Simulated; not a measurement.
Timings for GaNHO: PBE, CCSDT(Q) and more

GaNHO has 4 atoms, and is taken here with a charge of +1 and with spin multiplicity 3, which need not be its ground state. A run at the CCSDT(Q)/cc-pVDZ level (60 basis functions) took 8.1 min, on 1 thread of an Arm Neoverse N1.

Neighbour distances: Ga–O 1.65 Å, Ga–N 1.82 Å, N–H 1.03 Å. Single points, computed with an electronic-structure code. Each one ran with 1 thread of an Arm Neoverse N1.

Method          Basis                   Energy (hartree)  Correlation energy (hartree)  Wall time  Notes
PBE             cc-pVDZ (60 functions)  −2054.51631       –                             9.5 s      unrestricted
r²SCAN          cc-pVDZ (60 functions)  −2054.87177       –                             29 s       unrestricted
HF              cc-pVDZ (60 functions)  −2052.73758       –                             14 s       unrestricted
B3LYP           cc-pVDZ (60 functions)  −2054.99170       –                             10 s       unrestricted
HSE06           cc-pVDZ (60 functions)  −2054.54442       –                             12 s       unrestricted
PBE0            cc-pVDZ (60 functions)  −2054.55013       –                             11 s       unrestricted
B2PLYP          cc-pVDZ (60 functions)  −2054.41819       –                             18 s       16 frozen orbitals; unrestricted
MP2             cc-pVDZ (60 functions)  −2053.05229       −0.32260                      24 s       16 frozen orbitals; restricted open-shell
RPA@PBE         cc-pVDZ (60 functions)  −2053.23612       −0.59682                      17 s       16 frozen orbitals; unrestricted
SC-NEVPT2(8,6)  6-31G (49 functions)    −2052.58029       –                             6.5 s      frozen core; restricted open-shell; no search from other starts
CCSD(T)         cc-pVDZ (60 functions)  −2053.09049       −0.35291                      60 s       16 frozen orbitals; unrestricted
CCSDT(Q)        cc-pVDZ (60 functions)  −2053.09333       −0.35573                      8.1 min    16 frozen orbitals; unrestricted

No ratio to PBE/cc-pVDZ is drawn for the higher levels, because of different settings or searches for a lower state. CCSDT(Q)/cc-pVDZ lies 2.84 millihartree below CCSD(T)/cc-pVDZ.

The CCSDT(Q)/cc-pVDZ run was launched with:
    dft run in.yaml --threads 1 --pin off --events-out ev --progress --plain --max-ram 2393MiB

Each time is the wall time of a single run on a host shared with other jobs, which makes it rough. The program was a development build of December 2026, and later builds may differ in speed. Unless noted, its times include a search for a lower state from other starts. Results belong to these settings; their convergence is not shown here.
